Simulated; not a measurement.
C2H6GaO at 11 levels of theory: results, times and hardware

C2H6GaO (SMILES C[CH2][Ga][OH]) has 10 atoms, and is taken here as neutral and with spin multiplicity 2. A run at the CCSD(T)/def2-SVP level (104 basis functions) finished in 18 s, on 4 threads of an Arm Neoverse V2. Every run below took under a minute.

Neighbour distances include: Ga–O 1.81 Å, Ga–C 2.02 Å, C–C 1.52 Å, O–H 0.96 Å. Single points, computed with an electronic-structure code. Settings: unrestricted. Each run used 4 threads of an Arm Neoverse V2.

Method     Basis                       Energy (hartree)  Correlation energy (hartree)  Dipole (D)  Wall time  Notes
LDA        def2-TZVPP (225 functions)  −2075.63434       –                             –           1.5 s
revPBE-D4  def2-TZVPP (225 functions)  −2079.79746       –                             –           2.7 s
B97M-V     def2-TZVPP (225 functions)  −2079.56970       –                             –           14 s
r²SCAN-D4  def2-TZVPP (225 functions)  −2079.86986       –                             0.91        8.0 s      also forces
HSE06-D4   def2-TZVPP (225 functions)  −2079.52732       –                             –           6.0 s
LC-ωPBE    def2-TZVPP (225 functions)  −2079.61914       –                             –           4.2 s
PBE0-D4    def2-TZVPP (225 functions)  −2079.53655       –                             –           6.0 s
PBE-QIDH   def2-TZVPP (225 functions)  −2079.17170       –                             –           7.0 s      12 frozen orbitals
MP2        def2-TZVPP (225 functions)  −2078.21565       −0.80647                      –           3.8 s      12 frozen orbitals
RPA@PBE    def2-TZVPP (225 functions)  −2078.64290       −1.29797                      –           7.0 s      12 frozen orbitals
CCSD(T)    def2-SVP (104 functions)    −2077.69936       −0.72432                      –           18 s       12 frozen orbitals

No ratio to LDA/def2-TZVPP is drawn for the higher levels, because of different settings or searches for a lower state.

The CCSD(T)/def2-SVP run was launched with:
    dft run in.yaml --threads 4 --pin off --events-out ev --progress --plain --max-ram 10444MiB

Each time is the wall time of a single run on a host shared with other jobs, which makes it rough. The times of the program are those of a development build of December 2026. Unless noted, its times include a search for a lower state from other starts. Results belong to these settings; their convergence is not shown here.
